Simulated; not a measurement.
# The cost of calculations on C4H4S

C4H4S (SMILES C=C1C=C1S) has 9 atoms, and is taken here as neutral and with spin multiplicity 1. A run at the CCSD(T)/def2-TZVPP level (222 basis functions) finished in 1.9 min, on 2 threads of an Arm Neoverse V1.

Neighbour distances: C–S 1.70 Å, C–C 1.32 to 1.43 Å, S–H 1.34 Å, C–H 1.08 Å. Single points, computed with an electronic-structure code. Each run used 2 threads of an Arm Neoverse V1.

| Method | Basis | Energy (hartree) | Correlation energy (hartree) | HOMO–LUMO gap (eV) | Dipole (D) | Wall time | Notes |
| --- | --- | --- | --- | --- | --- | --- | --- |
| BLYP-D4 | def2-TZVPP (222 functions) | −552.92766 | – | 3.38 | – | 2.9 s |  |
| revPBE-D4 | def2-TZVPP (222 functions) | −552.89185 | – | 3.42 | – | 2.9 s |  |
| B97M-V | def2-TZVPP (222 functions) | −552.88437 | – | 3.86 | – | 12 s |  |
| r²SCAN-D4 | def2-TZVPP (222 functions) | −552.85750 | – | 3.76 | 1.49 | 6.5 s | also forces |
| HSE06-D4 | def2-TZVPP (222 functions) | −552.63821 | – | 4.63 | – | 4.2 s |  |
| PBE0-D4 | def2-TZVPP (222 functions) | −552.65490 | – | 5.40 | – | 4.0 s |  |
| ωB97X-V | def2-TZVPP (222 functions) | −552.86640 | – | 9.82 | – | 11 s |  |
| B2PLYP | def2-TZVPP (222 functions) | −552.70674 | – | – | – | 7.5 s | 9 frozen orbitals |
| MP2 | def2-QZVPP (418 functions) | −552.14683 | −0.84975 | – | – | 26 s | 9 frozen orbitals |
| RPA@PBE | def2-TZVPP (222 functions) | −552.51992 | −1.29192 | – | – | 6.5 s | 9 frozen orbitals |
| CCSD(T) | def2-TZVPP (222 functions) | −552.15044 | −0.87110 | – | – | 1.9 min | 9 frozen orbitals |

On like hardware and at like settings, B2PLYP/def2-TZVPP took about 2.6 times as long as BLYP-D4/def2-TZVPP, RPA@PBE/def2-TZVPP about 2.3 times and CCSD(T)/def2-TZVPP about 39 times. No ratio to BLYP-D4/def2-TZVPP is drawn for r²SCAN-D4/def2-TZVPP or MP2/def2-QZVPP, since the runs differ in settings.

The CCSD(T)/def2-TZVPP run was launched with `dft run in.yaml --threads 2 --pin off --events-out ev --progress --plain --max-ram 4352MiB`.

Times are wall-clock times, each measured once on a shared host, where other jobs can slow it. The times of the program are those of a development build of December 2026. Unless noted, its times include a search for a lower state from other starts. Results belong to these settings; their convergence is not shown here.
